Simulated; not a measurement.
Timings for C6H19N4V: LDA, CCSD(T) and more

C6H19N4V has 30 atoms, and is taken here as neutral and with spin multiplicity 1. A run at the CCSD(T)/def2-TZVPP level (640 basis functions) finished in 3.6 min, on one NVIDIA H100 GPU and 11 threads of an AMD EPYC 7R13 (Zen 3). Every run below took under five minutes.

Neighbour distances include: V–N 1.63 to 1.86 Å, V–C 2.82 to 2.86 Å, C–N 1.44 Å, N–H 1.01 Å. Single points, run with an electronic-structure code. Each run used one NVIDIA H100 GPU and 11 threads of an AMD EPYC 7R13 (Zen 3).

Method     Basis                        Energy (hartree)  Correlation energy (hartree)  HOMO–LUMO gap (eV)  Dipole (D)  Wall time  Notes
LDA        def2-TZVPP (640 functions)   −1397.18010       –                             2.62                –           3.5 s
revPBE-D4  def2-TZVPP (640 functions)   −1403.18593       –                             2.69                –           6.0 s
B97M-V     def2-TZVPP (640 functions)   −1403.06356       –                             2.96                –           4.5 s
r²SCAN-D4  def2-TZVPP (640 functions)   −1403.04760       –                             2.92                1.09        6.5 s      also forces
HSE06-D4   def2-TZVPP (640 functions)   −1402.52879       –                             3.96                –           6.5 s
PBE0-D4    def2-TZVPP (640 functions)   −1402.56449       –                             4.73                –           3.6 s
ωB97X-V    def2-TZVPP (640 functions)   −1403.02372       –                             9.14                –           6.0 s
PBE-QIDH   def2-TZVPP (640 functions)   −1402.38234       –                             –                   –           6.0 s      15 frozen orbitals
MP2        def2-QZVPP (1233 functions)  −1401.80720       −2.76950                      –                   –           17 s       15 frozen orbitals
RPA@PBE    def2-TZVPP (640 functions)   −1402.85263       −4.02475                      –                   –           8.0 s      15 frozen orbitals
CCSD(T)    def2-TZVPP (640 functions)   −1401.73204       −2.73288                      –                   –           3.6 min    15 frozen orbitals

No ratio to LDA/def2-TZVPP is drawn for the higher levels, because of different settings or a GPU on a shared host.

The CCSD(T)/def2-TZVPP run was launched with:
    dft run in.yaml --threads 11 --pin off --events-out ev --progress --plain --max-ram 174080MiB --backend cuda --devices 0, --max-vram 75GiB

Times are wall-clock times, each measured once on a host shared with other jobs, which makes it rough. The times of the program are those of a development build of December 2026. Unless noted, its times include a search for a lower state from other starts. Results belong to these settings; their convergence is not shown here.
